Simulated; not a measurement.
# Timings for CH2Ge2: r²SCAN, CCSD(T) and more

CH2Ge2 has 5 atoms, and is taken here with a charge of +1 and with spin multiplicity 2. A run at the CCSD(T)/def2-SVP level (88 basis functions) took 43 s, on 1 thread of an Arm Neoverse V2.

Neighbour distances: Ge–C 1.84 to 1.86 Å, Ge–H 1.55 Å, C–H 1.10 Å. Single points, computed with an electronic-structure code. Settings: unrestricted. Hardware for each run: 1 thread of an Arm Neoverse V2.
- PBE0 (def2-TZVPD, 163 functions; also forces): 20 s; energy −4192.39227 hartree
- MP2 (def2-TZVPP, 155 functions; 19 frozen orbitals): 44 s; energy −4190.03511 hartree, correlation energy −0.58414 hartree
- CCSD(T) (def2-SVP, 88 functions; 19 frozen orbitals): 43 s; energy −4189.43445 hartree, correlation energy −0.55634 hartree

No ratio to PBE0/def2-TZVPD is drawn for MP2/def2-TZVPP or CCSD(T)/def2-SVP, since the runs differ in settings.

Another geometry was used too. Neighbour distances: Ge–C 1.90 to 1.99 Å, Ge–H 1.63 Å, C–H 1.10 Å. Single point, computed with an electronic-structure code. Settings: def2-SVP (88 functions); unrestricted; no search from other starts. r²SCAN-D4 took 7.2 s on 1 thread of an Arm Neoverse V2. Result: energy −4192.34064 hartree.

The CCSD(T)/def2-SVP run was launched with `dft run input.yaml --threads 1 --pin off --max-ram 2610MiB --events-out events.jsonl --progress --plain --runs-dir runs`.

Times are wall-clock times, each measured once on a shared host, where other jobs can slow it. The times of the program are those of a development build of December 2026. Unless noted, its times include a search for a lower state from other starts. The results hold for the settings shown, and need not be converged.
